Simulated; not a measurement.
# Timings for BSi3H6Cl: HF and r²SCAN

BSi3H6Cl (SMILES B[Si](Cl)=[SiH][SiH3]) has 11 atoms, and is taken here as neutral and with spin multiplicity 1. A run at the r²SCAN-D4/def2-SVP level (116 basis functions) took 2.1 s, on 2 threads of an Intel Xeon Platinum 8259CL (Cascade Lake). Every run below took under ten seconds.

Neighbour distances include: Si–Cl 2.12 Å, Si–Si 2.23 to 2.31 Å, B–Si 1.89 Å, Si–H 1.47 to 1.48 Å. Single points, computed with an electronic-structure code. Each run used 2 threads of an Intel Xeon Platinum 8259CL (Cascade Lake).
- r²SCAN-D4 (def2-SVP, 116 functions; no search from other starts): 2.1 s; energy −1356.53014 hartree, HOMO–LUMO gap 1.51 eV
- HF (STO-3G, 47 functions): 0.34 s; energy −1339.20116 hartree

No cost ratio is given, since the runs differ in settings.

The r²SCAN-D4/def2-SVP run was launched with `dft run input.yaml --threads 2 --pin off --max-ram 4350MiB --events-out events.jsonl --progress --plain --runs-dir runs`.

Times are wall-clock times, each measured once on a host shared with other jobs, which makes it rough. The times of the program are those of a development build of December 2026. Unless noted, its times include a search for a lower state from other starts. The results hold for the settings shown, and need not be converged.
